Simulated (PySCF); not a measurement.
# TmH3S3: results and run times by method

TmH3S3 has 7 atoms, and is taken here as neutral and with spin multiplicity 1. A run at the CAM-B3LYP level (102 basis functions) took 12 s in PySCF, on 2 threads of an Intel Xeon Platinum 8488C (Sapphire Rapids), building on an earlier run. Every run below took under a minute.

Neighbour distances: Tm–S 2.54 Å, S–H 1.36 Å. Single points with forces, computed with PySCF 2.14.0. Settings: Tm lcecp-1-SVP with ECP58, S def2-SVP, H def2-SVP (102 functions); density fitting; 12 f electrons in the core, outside the multiplicity; started from an earlier run. Each run used 2 threads of an Intel Xeon Platinum 8488C (Sapphire Rapids).

| Method | Energy (hartree) | HOMO–LUMO gap (eV) | Dipole (D) | Wall time |
| --- | --- | --- | --- | --- |
| BLYP | −1234.93889 | 2.99 | 0.05 | 6.5 s |
| CAM-B3LYP | −1234.97797 | 7.14 | 0.05 | 12 s |

No ratio is drawn from the two times, because of a start from an earlier run.

The CAM-B3LYP run was launched with `OMP_NUM_THREADS=2 python run.py`.

Times are wall-clock times, each measured once on a host shared with other jobs, which makes it rough. Results belong to these settings; their convergence is not shown here.
